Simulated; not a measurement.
Timings for TaBO: PBE, PBE0 and more

TaBO (SMILES O=[B][Ta-]) has 3 atoms, and is taken here with a charge of −1 and with spin multiplicity 4, which need not be its ground state. A run at the PBE0-D4/def2-SVPD level (78 basis functions) needed 5.8 s, on 4 threads of an Intel Xeon at 2.5 GHz (Skylake/Cascade Lake). Every run below took under five minutes.

Neighbour distances: Ta–B 2.25 Å, B–O 1.23 Å. Single points, computed with an electronic-structure code. Settings: unrestricted; core potential. Each one ran with 4 threads of an Intel Xeon at 2.5 GHz (Skylake/Cascade Lake).

Method     Basis                     Energy (hartree)  Wall time  Notes
LDA        def2-TZVPPD               −156.14817        15 s
PBE-D4     def2-TZVPPD               −156.99579        31 s
r²SCAN-D4  def2-TZVPPD               −157.05480        85 s
B3LYP-D4   def2-TZVPPD               −157.11150        9.5 s
PBE0-D4    def2-SVPD (78 functions)  −156.83259        5.8 s
ωB97M-V    def2-TZVPPD               −156.96599        32 s
B2PLYP     def2-TZVPPD               −156.89388        17 s       2 frozen orbitals

No ratio to PBE-D4/def2-TZVPPD is drawn for the higher levels, because of different settings or searches for a lower state. ⟨S²⟩ of the unrestricted determinant reaches 3.94, against 3.75 for a pure spin state.

The PBE0-D4/def2-SVPD run was launched with:
    dft run input.yaml --threads 4 --pin off --max-ram 10240MiB --backend cpu --events-out ev --progress --plain --runs-dir out

Each time is the wall time of a single run on a shared host, where other jobs can slow it. The times of the program are those of a development build of December 2026. Unless noted, its times include a search for a lower state from other starts. Results belong to these settings; their convergence is not shown here.
